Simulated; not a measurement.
# The cost of calculations on C3H3Zn

C3H3Zn (SMILES [CH]=C=[CH][ZnH]) has 7 atoms, and is taken here as neutral and with spin multiplicity 2. A run at the r²SCAN-D4/def2-SVP level (88 basis functions) finished in 4.5 s, on 2 threads of an Intel Xeon at 2.5 GHz (Skylake/Cascade Lake). Every run below took under a minute.

Neighbour distances: Zn–C 1.97 Å, C–C 1.22 to 1.36 Å, Zn–H 1.52 Å, C–H 1.05 to 1.08 Å. Single points, computed with an electronic-structure code. Settings: unrestricted. Each run used 2 threads of an Intel Xeon at 2.5 GHz (Skylake/Cascade Lake).
- r²SCAN-D4 (def2-SVP, 88 functions; no search from other starts): 4.5 s; energy −1894.95459 hartree
- HF (STO-3G, 36 functions): 24 s; energy −1871.23908 hartree

No ratio is drawn from the two times, since the runs differ in settings. ⟨S²⟩ of the unrestricted determinant reaches 3.04, against 0.75 for a pure spin state.

The r²SCAN-D4/def2-SVP run was launched with `dft run input.yaml --threads 2 --pin off --max-ram 4350MiB --events-out events.jsonl --progress --plain --runs-dir runs`.

Times are wall-clock times, each measured once on a shared host, where other jobs can slow it. The program was a development build of December 2026, and later builds may differ in speed. Unless noted, its times include a search for a lower state from other starts. Results belong to these settings; their convergence is not shown here.
